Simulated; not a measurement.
What PBEsol and HSE06 cost for Ta8NO20

The system is a supercell of composition Ta8NO20 with a charge of −1 per cell. A run at the HSE06 level (29 atoms, 1×1×1 shifted k mesh) needed 40 s, on 8 threads of an Arm Neoverse V1, building on an earlier run.

Cell: 29 atoms, edges of 12.505, 6.727 and 13.272 Å, angles of 68.6°, 30.1° and 81.3°, 16.82 Å³ per atom. Single points with forces, computed with an electronic-structure code. Settings: a 1×1×1 shifted k mesh; no spin polarisation. Each run used 8 threads of an Arm Neoverse V1.

Method  Basis                         Gap (eV)  Largest force (eV/Å)  Wall time  Notes
PBEsol  PAW (an earlier set), 550 eV  1.82      0.033                 5.0 s
r²SCAN  PAW (an earlier set), 500 eV  2.19      0.266                 7.2 s
HSE06   PAW (an earlier set), 420 eV  3.13      0.355                 40 s       started from an earlier run; also populations and analysis of states

No ratio to PBEsol is drawn for r²SCAN or HSE06, since the runs differ in settings.

The HSE06 run was launched with:
    dft run input.yaml --threads 8 --pin off --max-ram 19783MiB --backend cpu --events-out ev --progress --plain --runs-dir out

Each time is the wall time of a single run on a shared host, where other jobs can slow it. The program was a development build of December 2026, and later builds may differ in speed. Gaps lie between the cell's highest filled and lowest empty level on the k mesh. The 1×1×1 mesh is coarse, and a denser one would cost more. Results belong to these settings; their convergence is not shown here.
